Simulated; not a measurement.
# Timings for SiNH2: PBE, CCSD(T) and more

SiNH2 has 4 atoms, and is taken here with a charge of +1 and with spin multiplicity 3, which need not be its ground state. A run at the CCSD(T)/def2-QZVPP level (187 basis functions) needed 2.5 min, on 4 threads of an Arm Neoverse V2.

Neighbour distances: Si–N 1.73 Å, N–H 1.00 Å. Single points, computed with an electronic-structure code.

| Method | Basis | Energy (hartree) | Correlation energy (hartree) | Wall time | Hardware | Notes |
| --- | --- | --- | --- | --- | --- | --- |
| PBE | cc-pVDZ (42 functions) | −344.81332 | – | 3.9 s | 1 thread, Arm Neoverse V2 | unrestricted |
| revPBE | cc-pVDZ (42 functions) | −344.95785 | – | 3.8 s | 1 thread, Arm Neoverse V2 | unrestricted |
| r²SCAN | cc-pVDZ (42 functions) | −344.97297 | – | 8.0 s | 1 thread, Arm Neoverse V2 | unrestricted; also forces |
| HF | cc-pVDZ (42 functions) | −344.18400 | – | 0.57 s | 1 thread, Arm Neoverse V2 | unrestricted |
| B3LYP | cc-pVDZ (42 functions) | −345.04265 | – | 1.3 s | 1 thread, Arm Neoverse V2 | unrestricted |
| PBE0 | cc-pVDZ (42 functions) | −344.84169 | – | 1.4 s | 1 thread, Arm Neoverse V2 | unrestricted; also forces |
| ωB97M-V | cc-pVDZ (42 functions) | −344.97930 | – | 5.5 s | 1 thread, Arm Neoverse V2 | unrestricted; also forces |
| B2PLYP | cc-pVDZ (42 functions) | −344.84949 | – | 3.4 s | 1 thread, Arm Neoverse V2 | 6 frozen orbitals; unrestricted |
| MP2 | cc-pVDZ (42 functions) | −344.39703 | −0.21547 | 1.3 s | 1 thread, Arm Neoverse V2 | 6 frozen orbitals; restricted open-shell; also forces |
| RPA@PBE | cc-pVDZ (42 functions) | −344.53563 | −0.37244 | 5.0 s | 1 thread, Arm Neoverse V2 | 6 frozen orbitals; unrestricted |
| CCSD(T) | cc-pVDZ (42 functions) | −344.42437 | −0.24037 | 6.0 s | 1 thread, Arm Neoverse V2 | 6 frozen orbitals; unrestricted; also forces |
| CCSD(T) | def2-TZVPP (101 functions) | −344.50611 | −0.28990 | 43 s | 1 × NVIDIA H100 + 2 threads, AMD EPYC 7R13 (Zen 3) | 6 frozen orbitals; unrestricted |
| CCSD(T) | def2-QZVPP (187 functions) | −344.53405 | −0.30682 | 2.5 min | 4 threads, Arm Neoverse V2 | 6 frozen orbitals; unrestricted |
| CCSDT(Q) | cc-pVDZ (42 functions) | −344.42625 | −0.24226 | 17 s | 1 thread, Arm Neoverse V2 | 6 frozen orbitals; unrestricted |

No ratio to PBE/cc-pVDZ is drawn for the higher levels, because of different hardware or settings or searches for a lower state. CCSDT(Q)/cc-pVDZ lies 1.88 millihartree below CCSD(T)/cc-pVDZ.

The CCSD(T)/def2-QZVPP run was launched with `dft run in.yaml --threads 4 --pin off --events-out ev --progress --plain --max-ram 9574MiB`.

Times are wall-clock times, each measured once on a host shared with other jobs, which makes it rough. Other jobs may have used the GPU too. The program was a development build of December 2026, and later builds may differ in speed. Unless noted, its times include a search for a lower state from other starts. Results belong to these settings; their convergence is not shown here.
